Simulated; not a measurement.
What r²SCAN and PBE0 cost for CH5SiSn

CH5SiSn (SMILES C[SiH]=[SnH+]) has 8 atoms, and is taken here with a charge of +1 and with spin multiplicity 1. A run at the PBE0/def2-TZVPD level (181 basis functions) took 2.0 s, on 2 threads of an Intel Xeon 6975P-C (Granite Rapids). Every run below took under ten seconds.

Neighbour distances include: Sn–Si 2.70 Å, Si–C 1.91 Å, Sn–H 1.87 Å, Si–H 1.49 Å. Single points, computed with an electronic-structure code. Each run used 2 threads of an Arm Neoverse V1.

Method     Basis                    Energy (hartree)  Wall time  Notes
r²SCAN-D4  def2-SVP (83 functions)  −544.49903        1.3 s      no search from other starts; core potential
HF         STO-3G (46 functions)    −6289.00267       0.32 s

No ratio is drawn from the two times, since the runs differ in settings.

Another geometry was used too. Neighbour distances include: Sn–Si 2.56 Å, Si–C 1.89 Å, Sn–H 1.78 Å, Si–H 1.51 Å. Single point, run with an electronic-structure code. Settings: def2-TZVPD (181 functions); core potential. PBE0 took 2.0 s on 2 threads of an Intel Xeon 6975P-C (Granite Rapids). Result: energy −544.44363 hartree.

The PBE0/def2-TZVPD run was launched with:
    dft run input.yaml --threads 2 --pin off --max-ram 4350MiB --events-out events.jsonl --progress --plain --runs-dir runs

Times are wall-clock times, each measured once on a shared host, where other jobs can slow it. The program was a development build of December 2026, and later builds may differ in speed. Unless noted, its times include a search for a lower state from other starts. Results belong to these settings; their convergence is not shown here.
